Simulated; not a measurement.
# What r²SCAN and CCSD(T) cost for C5H7NOS

C5H7NOS (SMILES CC(=O)C(S)CC#N) has 15 atoms, and is taken here as neutral and with spin multiplicity 1. A run at the CCSD(T)/def2-SVP level (151 basis functions) finished in 45 s, on 2 threads of an Intel Xeon Platinum 8488C (Sapphire Rapids).

Neighbour distances include: C–S 1.84 Å, C–O 1.21 Å, C–N 1.16 Å, C–C 1.46 to 1.53 Å. Single points, run with an electronic-structure code. Each one ran with 2 threads of an Intel Xeon Platinum 8488C (Sapphire Rapids).

| Method | Basis | Energy (hartree) | Correlation energy (hartree) | Wall time | Notes |
| --- | --- | --- | --- | --- | --- |
| MP2 | def2-TZVPP (357 functions) | −721.79495 | −1.41024 | 16 s | 12 frozen orbitals |
| CCSD(T) | def2-SVP (151 functions) | −721.12113 | −1.24421 | 45 s | 12 frozen orbitals |

No cost ratio is given, since the runs differ in settings.

Another geometry was used too. Neighbour distances include: C–S 1.84 Å, C–O 1.20 Å, C–N 1.14 Å, C–C 1.44 to 1.53 Å. Single point, run with an electronic-structure code. Settings: def2-SVP (151 functions); no search from other starts. r²SCAN-D4 took 2.5 s on 2 threads of an Intel Xeon Platinum 8488C (Sapphire Rapids). Result: energy −722.31596 hartree, HOMO–LUMO gap 4.25 eV.

The CCSD(T)/def2-SVP run was launched with `dft run input.yaml --threads 2 --pin off --max-ram 5220MiB --events-out events.jsonl --progress --plain --runs-dir runs`.

Each time is the wall time of a single run on a shared host, where other jobs can slow it. The times of the program are those of a development build of December 2026. Unless noted, its times include a search for a lower state from other starts. The results hold for the settings shown, and need not be converged.
